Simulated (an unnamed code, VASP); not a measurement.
# The cost of calculations on LiPd3

The system is a crystal of composition LiPd3. A run at the r²SCAN level (4 atoms, 6×6×6 k mesh) took 1.7 min in VASP, with 1 MPI rank on an AMD EPYC (Zen 5).

Cell: 4 atoms, space group Pm-3m, edges of 3.850 Å, angles of 90°, 14.27 Å³ per atom. Single points, computed with VASP 6.6.1. Settings: no spin polarisation.

| Method | Basis | k mesh | Gap (eV) | Pressure (GPa) | Wall time | Hardware | Notes |
| --- | --- | --- | --- | --- | --- | --- | --- |
| LDA | PAW (Li_sv, Pd), 750 eV | 10×10×10 | none | −8.3 | 44 s | 1 MPI rank, Intel Xeon | also fields on a grid |
| PBE | PAW (Li_sv, Pd), 750 eV | 4×4×4 | none | 3.8 | 18 s | 1 MPI rank, AMD EPYC 7R13 (Zen 3) | also fields on a grid |
| r²SCAN | PAW (Li_sv, Pd), 520 eV | 6×6×6 | none | – | 1.7 min | 1 MPI rank, AMD EPYC (Zen 5) |  |

No ratio to PBE is drawn for r²SCAN, since the runs differ in hardware and settings. The time of r²SCAN includes a first step with PBE, which took 13 s.

Starting cell: 4 atoms, space group Pm-3m, edges of 3.891 Å, angles of 90°, 14.72 Å³ per atom. Relaxation of cell and atoms, computed with the unnamed code. Settings: plane waves to 500 eV with PAW; a 12×12×12 k mesh; no spin polarisation; r²SCAN. Result: relaxed volume 14.23 Å³/atom, no gap.

Each step of the r²SCAN (VASP) run was launched with `mpirun -np 1 vasp_std > vasp.out`.

Times are wall-clock times, each measured once on a host shared with other jobs, which makes it rough. Results belong to these settings; their convergence is not shown here.
